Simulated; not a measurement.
# How long does PBE0 take for C24H20Ge?

C24H20Ge has 45 atoms, and is taken here with a charge of −1 and with spin multiplicity 2. A run at the PBE0/def2-TZVP level (912 basis functions) finished in 40 s, on one NVIDIA H100 GPU and 2 threads of an AMD EPYC 7R13 (Zen 3).

Neighbour distances: Ge–C 1.96 Å, C–C 1.40 to 1.41 Å, C–H 1.10 Å. Single points, run with an electronic-structure code. Settings: def2-TZVP (912 functions); unrestricted; no search from other starts; density fitting. Each one ran with one NVIDIA H100 GPU and 2 threads of an AMD EPYC 7R13 (Zen 3).
- PBE-D4 (started from an earlier run): 25 s; energy −3002.48101 hartree
- revPBE-D4 (started from an earlier run): 10 s; energy −3003.70812 hartree
- PBE0 (also forces): 40 s; energy −3002.53957 hartree
- r²SCANh-D4 (started from an earlier run): 37 s; energy −3003.35385 hartree

No ratio to PBE-D4 is drawn for PBE0 or r²SCANh-D4, because of different settings or a start from an earlier run. The highest filled level lies above zero in at least one run, where the extra charge is then held only by the finite basis.

The PBE0 run was launched with `dft run in.yaml --threads 2 --pin off --events-out ev --progress --plain --max-ram 32768MiB --backend cuda --devices 0, --max-vram 18GiB`.

Times are wall-clock times, each measured once on a shared host, where other jobs can slow it. Other jobs may have used the GPU too. The times of the program are those of a development build of December 2026. The results hold for the settings shown, and need not be converged.
